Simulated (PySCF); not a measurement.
# What ωB97X and LC-ωPBE cost for C5H10

C5H10 has 15 atoms, and is taken here with a charge of +1 and with spin multiplicity 2. A run at the LC-ωPBE/def2-TZVP level (215 basis functions) needed 35 s in PySCF, on 1 thread of an Arm Neoverse V1. Every run below took under a minute.

Neighbour distances: C–C 1.51 to 1.53 Å, C–H 1.10 to 1.14 Å. Single points, run with PySCF 2.14.0 (with in-house routines). Settings: def2-TZVP (215 functions); unrestricted; density fitting. Each run used 1 thread of an Arm Neoverse V1.

| Method | Energy (hartree) | Wall time |
| --- | --- | --- |
| LC-ωPBE | −196.11566 | 35 s |
| ωB97X-D3(BJ) | −196.35470 | 24 s |

Each time is the wall time of a single run on a shared host, where other jobs can slow it. The results hold for the settings shown, and need not be converged.
